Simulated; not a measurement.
# La2SnO: results and run times by method

The system is a crystal of composition La2SnO. A run at the r²SCAN level (8 atoms, 6×6×6 k mesh) took 29 s, on 1 thread of an Intel Xeon 6975P-C (Granite Rapids).

Cell: 8 atoms, space group I4/mcm, edges of 6.626 Å, angles of 103.9°, 103.9° and 121.3°, 27.08 Å³ per atom. Single points with forces and stress, run with an electronic-structure code. Settings: a 6×6×6 k mesh; no spin polarisation. Each one ran with 1 thread of an Intel Xeon 6975P-C (Granite Rapids).
- PBE (plane waves to 420 eV with PAW; also bands on a path, DOS, Bader charges and populations): 85 s; no gap, pressure 0.0 GPa, largest force 0.006 eV/Å
- r²SCAN (plane waves to 500 eV with PAW): 29 s; no gap, pressure −0.4 GPa, largest force 0.020 eV/Å

No cost ratio is given, since the runs differ in settings.

The r²SCAN run was launched with `dft run input.yaml --threads 1 --pin off --max-ram 2560MiB --backend cpu --events-out ev --progress --plain --runs-dir out`.

Each time is the wall time of a single run on a host shared with other jobs, which makes it rough. The program was a development build of December 2026, and later builds may differ in speed. The results hold for the settings shown, and need not be converged.
